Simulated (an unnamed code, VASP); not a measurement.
What PBE and HSE06 cost for HfWC2

The system is a crystal of composition HfWC2. A run at the HSE06 level (4 atoms, 6×6×6 k mesh) needed 2.7 min in the unnamed code, on one NVIDIA H100 GPU and 2 threads of an AMD EPYC 7R13 (Zen 3).

Cell: 4 atoms, space group R-3m, edges of 5.526 Å, angles of 33.4°, 11.39 Å³ per atom. Single points with forces and stress, run with the unnamed code. Settings: a 6×6×6 k mesh; no spin polarisation.

Method  Basis        Gap (eV)  Pressure (GPa)  Largest force (eV/Å)  Wall time  Hardware                                            Notes
PBE     PAW, 420 eV  none      −0.9            0.038                 2.6 s      1 thread, Arm Neoverse V2
r²SCAN  PAW, 500 eV  none      −3.7            0.069                 9.1 s      1 thread, Arm Neoverse V1
HSE06   PAW, 420 eV  none      −6.6            0.046                 2.7 min    1 × NVIDIA H100 + 2 threads, AMD EPYC 7R13 (Zen 3)  also bands on a path and fields on a grid
PBE0    PAW, 420 eV  none      −6.6            0.034                 37 s       1 × NVIDIA H100 + 2 threads, AMD EPYC 7R13 (Zen 3)  also fields on a grid

No ratio to PBE is drawn for r²SCAN, HSE06 or PBE0, since the runs differ in hardware and settings.

The starting cell is the same as above. Relaxation of cell and atoms, computed with VASP 6.6.1. Settings: plane waves to 600 eV with PAW (C, Hf_pv, W_sv); a 15×15×15 k mesh; no spin polarisation. r²SCAN result: relaxed volume 11.24 Å³/atom, no gap.

r²SCAN includes a first step with PBE.

Each step of the r²SCAN (VASP) run was launched with:
    mpirun -np 1 vasp_std > vasp.out

Times are wall-clock times, each measured once on a host shared with other jobs, which makes it rough. Other jobs may have used the GPU too. The times of the unnamed code are those of a development build of December 2026. Results belong to these settings; their convergence is not shown here.
